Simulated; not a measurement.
# How long does CCSD(T) take for CH4AlClIn?

CH4AlClIn has 8 atoms, and is taken here with a charge of +1 and with spin multiplicity 1. A run at the CCSD(T)/def2-SVP level (96 basis functions) took 5.7 s, on 1 thread of an Intel Xeon 6975P-C (Granite Rapids).

Neighbour distances include: In–Cl 2.85 Å, Al–Cl 2.22 Å, Al–C 1.92 Å, Al–H 1.57 Å. Single points, computed with an electronic-structure code. Settings: core potential. Each one ran with 1 thread of an Intel Xeon 6975P-C (Granite Rapids).

| Method | Basis | Energy (hartree) | Correlation energy (hartree) | HOMO–LUMO gap (eV) | Wall time | Notes |
| --- | --- | --- | --- | --- | --- | --- |
| PBE0 | def2-TZVPD (218 functions) | −932.86747 | – | 5.63 | 9.0 s | also forces |
| MP2 | def2-TZVPP (221 functions) | −931.46250 | −0.69698 | – | 5.7 s | 15 frozen orbitals |
| CCSD(T) | def2-SVP (96 functions) | −930.93314 | −0.45359 | – | 5.7 s | 15 frozen orbitals |

No ratio to PBE0/def2-TZVPD is drawn for MP2/def2-TZVPP or CCSD(T)/def2-SVP, since the runs differ in settings.

Another geometry was used too. Neighbour distances include: In–Cl 2.64 Å, Al–Cl 2.11 Å, Al–C 1.96 Å, Al–H 1.53 Å. Single point, computed with an electronic-structure code. Settings: def2-SVP (96 functions); no search from other starts; core potential. r²SCAN-D4 took 1.7 s on 1 thread of an Intel Xeon 6975P-C (Granite Rapids). Result: energy −932.87224 hartree, HOMO–LUMO gap 4.12 eV.

The CCSD(T)/def2-SVP run was launched with `dft run input.yaml --threads 1 --pin off --max-ram 2610MiB --events-out events.jsonl --progress --plain --runs-dir runs`.

Times are wall-clock times, each measured once on a host shared with other jobs, which makes it rough. The program was a development build of December 2026, and later builds may differ in speed. Unless noted, its times include a search for a lower state from other starts. The results hold for the settings shown, and need not be converged.
